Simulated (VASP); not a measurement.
# The cost of calculations on IrAgF6

The system is a crystal of composition IrAgF6. A run at the r²SCAN+U level (8 atoms, 5×5×5 k mesh) finished in 11 min in VASP, with 1 MPI rank on an Intel Xeon.

Starting cell: 8 atoms, space group Fm-3m, edges of 6.174 Å, angles of 60°, 20.81 Å³ per atom. Relaxations of cell and atoms, computed with VASP 6.6.1. Further output: populations. Settings: plane waves to 600 eV with PAW (Ag, F, Ir); spin-polarised.
- LDA (5×5×5 mesh): 19 min with 1 MPI rank on an Intel Xeon; relaxed volume 17.76 Å³/atom, no gap, net moment 2.00 μB
- PBEsol (4×4×4 mesh): 28 min with 1 MPI rank on an Intel Xeon Platinum 8481C (Sapphire Rapids); relaxed volume 18.91 Å³/atom, no gap, net moment 2.00 μB

No ratio is drawn from the two times, since the runs differ in hardware and settings.

Another cell: 8 atoms, space group Fm-3m, edges of 6.021 Å, angles of 60°, 19.30 Å³ per atom. Single point with forces, stress and populations, run with VASP 6.6.1. Settings: plane waves to 660 eV with PAW (Ag, F, Ir); a 5×5×5 k mesh; spin-polarised. r²SCAN+U (U = 4.5 eV on Ir) took 11 min with 1 MPI rank on an Intel Xeon. Result: no gap, pressure −0.2 GPa, largest force 0.083 eV/Å, net moment 2.00 μB.

The time of r²SCAN+U includes a first step with PBE, which took 3.9 min.

Each step of the r²SCAN+U run was launched with `mpirun -np 1 vasp_std > vasp.out`.

Times are wall-clock times, each measured once on a shared host, where other jobs can slow it. Results belong to these settings; their convergence is not shown here.
